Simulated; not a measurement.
# CH8BClSi2: results and run times by method

CH8BClSi2 has 13 atoms, and is taken here as neutral and with spin multiplicity 1. A run at the CCSD(T)/def2-TZVPP level (300 basis functions) finished in 4.7 min, on 4 threads of an Arm Neoverse V2. Every run below took under five minutes.

Neighbour distances include: Si–Cl 2.16 Å, Si–Si 2.32 Å, B–Cl 2.25 Å, Si–C 1.86 Å. Single points, run with an electronic-structure code. Each one ran with 4 threads of an Arm Neoverse V2.

| Method | Basis | Energy (hartree) | Correlation energy (hartree) | HOMO–LUMO gap (eV) | Dipole (D) | Wall time | Notes |
| --- | --- | --- | --- | --- | --- | --- | --- |
| PBE-D4 | def2-TZVPP (300 functions) | −1106.44489 | – | 4.43 | 2.60 | 3.8 s | also forces |
| r²SCAN-D4 | def2-TZVPP (300 functions) | −1106.90616 | – | 4.97 | 2.62 | 7.5 s | also forces |
| PBE0-D4 | def2-TZVPP (300 functions) | −1106.55809 | – | 6.42 | – | 5.5 s |  |
| ωB97M-V | def2-TZVPP (300 functions) | −1106.91277 | – | 10.27 | 2.57 | 18 s | also forces |
| ωB97X-V | def2-TZVPP (300 functions) | −1106.85696 | – | 10.76 | – | 12 s |  |
| B2PLYP | def2-TZVPP (300 functions) | −1106.58346 | – | – | – | 9.0 s | 17 frozen orbitals |
| MP2 | def2-QZVPP (564 functions) | −1105.46511 | −0.78578 | – | – | 37 s | 17 frozen orbitals |
| CCSD(T) | def2-TZVPP (300 functions) | −1105.48365 | −0.83776 | – | – | 4.7 min | 17 frozen orbitals |

On like hardware and at like settings, r²SCAN-D4/def2-TZVPP took about 2.0 times as long as PBE-D4/def2-TZVPP, and ωB97M-V/def2-TZVPP about 4.8 times. No ratio to PBE-D4/def2-TZVPP is drawn for the other higher levels, since the runs differ in settings.

The CCSD(T)/def2-TZVPP run was launched with `dft run in.yaml --threads 4 --pin off --events-out ev --progress --plain --max-ram 10444MiB`.

Times are wall-clock times, each measured once on a host shared with other jobs, which makes it rough. The times of the program are those of a development build of December 2026. Unless noted, its times include a search for a lower state from other starts. The results hold for the settings shown, and need not be converged.
